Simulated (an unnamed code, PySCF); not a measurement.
# What r²SCAN and CCSD(T) cost for C3H4FNOSi

C3H4FNOSi (SMILES Fc1ncoc1[SiH3]) has 11 atoms, and is taken here as neutral and with spin multiplicity 1. A run at the CCSD(T)/def2-SVP level (122 basis functions) needed 8.4 s in the unnamed code, on 2 threads of an Intel Xeon 6975P-C (Granite Rapids).

Neighbour distances include: Si–C 1.87 Å, C–F 1.32 Å, C–O 1.34 to 1.39 Å, C–N 1.30 to 1.36 Å. Single points, computed with the unnamed code. Each one ran with 2 threads of an Intel Xeon 6975P-C (Granite Rapids).

| Method | Basis | Energy (hartree) | Correlation energy (hartree) | Wall time | Notes |
| --- | --- | --- | --- | --- | --- |
| MP2 | def2-TZVPP (284 functions) | −634.99105 | −1.25946 | 7.5 s | 11 frozen orbitals |
| CCSD(T) | def2-SVP (122 functions) | −634.29797 | −1.07847 | 8.4 s | 11 frozen orbitals |

No cost ratio is given, since the runs differ in settings.

Another geometry was used too. Neighbour distances include: Si–C 1.88 Å, C–F 1.32 Å, C–O 1.33 to 1.36 Å, C–N 1.29 to 1.36 Å. NMR calculation, run with PySCF 2.14.0 (with in-house routines). Settings: pcSseg-1 (146 functions); density fitting; PBE0. Result: mean C shielding 32.2 ppm, mean H shielding 26.39 ppm, HOMO–LUMO gap 6.61 eV.

Neighbour distances include: Si–C 1.88 Å, C–F 1.32 Å, C–O 1.33 to 1.36 Å, C–N 1.29 to 1.36 Å. Single point, computed with the unnamed code. Settings: def2-SVP (122 functions); no search from other starts. r²SCAN-D4 took 1.6 s on 2 threads of an Intel Xeon 6975P-C (Granite Rapids). Result: energy −635.45170 hartree, HOMO–LUMO gap 4.95 eV.

The CCSD(T)/def2-SVP run was launched with `dft run input.yaml --threads 2 --pin off --max-ram 5220MiB --events-out events.jsonl --progress --plain --runs-dir runs`.

Times are wall-clock times, each measured once on a host shared with other jobs, which makes it rough. The unnamed code was a development build of December 2026, and later builds may differ in speed. Unless noted, its times include a search for a lower state from other starts. Results belong to these settings; their convergence is not shown here.
